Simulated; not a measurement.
# How long does r²SCAN take for AgO2Cl?

The system is a periodic cell of composition AgO2Cl. A run at the r²SCAN level (4 atoms, 7×7×4 k mesh) needed 2.1 min, on 2 threads of an Intel Xeon Platinum 8259CL (Cascade Lake). Every run below took under ten minutes.

Cell: 4 atoms, space group P1, edges of 4.276, 4.401 and 6.672 Å, angles of 98.4°, 90.5° and 118.9°, 27.09 Å³ per atom. Single points, run with an electronic-structure code.
- PBE (plane waves to 420 eV with PAW; 10×10×6 mesh; no spin polarisation; also forces and stress): 1.7 min on 1 thread of an Arm Neoverse V1; no gap, pressure −1.0 GPa, largest force 0.570 eV/Å
- PBEsol (plane waves to 420 eV with PAW; 7×7×4 mesh; spin-polarised; also bands on a path, fields on a grid and analysis of states): 9.0 min on 2 threads of an Arm Neoverse V1; gap 0.67 eV, net moment 2.00 μB
- r²SCAN (plane waves to 500 eV with PAW; 7×7×4 mesh; no spin polarisation; also forces, stress and DOS): 2.1 min on 2 threads of an Intel Xeon Platinum 8259CL (Cascade Lake); no gap, pressure −2.1 GPa, largest force 1.294 eV/Å

No ratio to PBE is drawn for r²SCAN, since the runs differ in hardware and settings. The forces show that the atoms are well away from equilibrium.

The r²SCAN run was launched with `dft run input.yaml --threads 2 --pin off --max-ram 5632MiB --backend cpu --events-out ev --progress --plain --runs-dir out`.

Each time is the wall time of a single run on a host shared with other jobs, which makes it rough. The program was a development build of December 2026, and later builds may differ in speed. Gaps are read on the k mesh, which can miss the band edges. Results belong to these settings; their convergence is not shown here.
